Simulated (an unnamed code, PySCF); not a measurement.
# The cost of calculations on C3H4F2N2Si

C3H4F2N2Si (SMILES Fc1cc(F)n([SiH3])n1) has 12 atoms, and is taken here as neutral and with spin multiplicity 1.

Neighbour distances include: Si–N 1.77 Å, C–F 1.32 to 1.33 Å, N–N 1.35 Å, C–N 1.31 to 1.35 Å. Single points, computed with the unnamed code. Each one ran with 4 threads of an Arm Neoverse V2.
- r²SCAN-D4 (def2-SVP, 136 functions; no search from other starts): 1.8 s; energy −714.73389 hartree
- HF (STO-3G, 48 functions): 0.18 s; energy −703.70151 hartree

No ratio is drawn from the two times, since the runs differ in settings.

Neighbour distances include: Si–N 1.77 Å, C–F 1.32 to 1.33 Å, N–N 1.35 Å, C–N 1.31 to 1.35 Å. NMR calculation, computed with PySCF 2.14.0 (with in-house routines). Settings: pcSseg-1 (163 functions); density fitting; continuum solvent, acetonitrile; PBE0. Result: mean C shielding 46.0 ppm, mean H shielding 26.33 ppm, HOMO–LUMO gap 7.68 eV.

The r²SCAN-D4/def2-SVP run was launched with `dft run input.yaml --threads 4 --pin off --max-ram 7830MiB --events-out events.jsonl --progress --plain --runs-dir runs`.

Each time is the wall time of a single run on a shared host, where other jobs can slow it. The unnamed code was a development build of December 2026, and later builds may differ in speed. Unless noted, its times include a search for a lower state from other starts. The results hold for the settings shown, and need not be converged.
